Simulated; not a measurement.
# Timings for AlGeSiNH: HF and r²SCAN

AlGeSiNH (SMILES [Al][N]=[Si]=[GeH]) has 5 atoms, and is taken here as neutral and with spin multiplicity 2. A run at the r²SCAN-D4/def2-SVP level (87 basis functions) finished in 9.3 s, on 1 thread of an AMD EPYC 7R43 (Zen 3). Every run below took under ten seconds.

Neighbour distances: Ge–Si 2.31 Å, Si–N 1.63 Å, Al–N 1.79 Å, Ge–H 1.65 Å. Single points, run with an electronic-structure code. Settings: unrestricted. Each run used 1 thread of an AMD EPYC 7R43 (Zen 3).

| Method | Basis | Energy (hartree) | Wall time | Notes |
| --- | --- | --- | --- | --- |
| r²SCAN-D4 | def2-SVP (87 functions) | −2663.68040 | 9.3 s | no search from other starts |
| HF | STO-3G (42 functions) | −2630.55569 | 6.6 s |  |

No ratio is drawn from the two times, since the runs differ in settings. ⟨S²⟩ of the unrestricted determinant reaches 1.23, against 0.75 for a pure spin state.

The r²SCAN-D4/def2-SVP run was launched with `dft run input.yaml --threads 1 --pin off --max-ram 2610MiB --events-out events.jsonl --progress --plain --runs-dir runs`.

Each time is the wall time of a single run on a host shared with other jobs, which makes it rough. The program was a development build of December 2026, and later builds may differ in speed. Unless noted, its times include a search for a lower state from other starts. Results belong to these settings; their convergence is not shown here.
